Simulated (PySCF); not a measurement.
# C3H2N3NdO at 2 levels of theory: results, times and hardware

C3H2N3NdO has 10 atoms, and is taken here with a charge of +1 and with spin multiplicity 1. A run at the TPSSh level (138 basis functions) took 11 s in PySCF, on 4 threads of an Intel Xeon at 2.7 GHz, building on an earlier run. Every run below took under a minute.

Neighbour distances include: Nd–O 2.35 Å, Nd–N 2.13 Å, Nd–C 3.33 Å, C–N 1.20 Å. Single points with forces, computed with PySCF 2.14.0. Settings: Nd lcecp-2-SVP with ECP48, N def2-SVP, C def2-SVP, O def2-SVP, H def2-SVP (138 functions); density fitting; 2 f electrons in the core, outside the multiplicity; started from an earlier run. Each run used 4 threads of an Intel Xeon at 2.7 GHz.
- r²SCAN: 11 s; energy −394.24607 hartree, HOMO–LUMO gap 2.89 eV
- TPSSh: 11 s; energy −394.43945 hartree, HOMO–LUMO gap 3.60 eV

No cost ratio is given, because of a start from an earlier run.

The TPSSh run was launched with `OMP_NUM_THREADS=4 python run.py`.

Times are wall-clock times, each measured once on a host shared with other jobs, which makes it rough. The results hold for the settings shown, and need not be converged.
